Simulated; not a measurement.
# NH2SeBr at 3 levels of theory: results, times and hardware

NH2SeBr (SMILES N[Se]Br) has 5 atoms, and is taken here as neutral and with spin multiplicity 1. A run at the CCSD(T)/def2-TZVPP level (155 basis functions) finished in 1.8 min, on 2 threads of an Intel Xeon at 2.5 GHz (Skylake/Cascade Lake). Every run below took under five minutes.

Neighbour distances: Se–Br 2.36 Å, N–Se 1.79 Å, N–H 1.01 Å. Single points, computed with an electronic-structure code. Each run used 2 threads of an Intel Xeon at 2.5 GHz (Skylake/Cascade Lake).
- PBE0 (def2-TZVPD, 169 functions; also forces): 15 s; energy −5031.05343 hartree, HOMO–LUMO gap 4.58 eV, dipole 2.15 D
- CCSD(T) (def2-TZVPP, 155 functions; 19 frozen orbitals): 1.8 min; energy −5028.70289 hartree, correlation energy −0.80447 hartree

No cost ratio is given, since the runs differ in settings.

Another geometry was used too. Neighbour distances: Se–Br 2.33 Å, N–Se 1.79 Å, N–H 1.01 Å. Single point, computed with an electronic-structure code. Settings: def2-SVP (88 functions); no search from other starts. r²SCAN-D4 took 2.2 s on 2 threads of an Intel Xeon at 2.5 GHz (Skylake/Cascade Lake). Result: energy −5030.97425 hartree.

The CCSD(T)/def2-TZVPP run was launched with `dft run input.yaml --threads 2 --pin off --max-ram 4350MiB --events-out events.jsonl --progress --plain --runs-dir runs`.

Times are wall-clock times, each measured once on a shared host, where other jobs can slow it. The times of the program are those of a development build of December 2026. Unless noted, its times include a search for a lower state from other starts. Results belong to these settings; their convergence is not shown here.
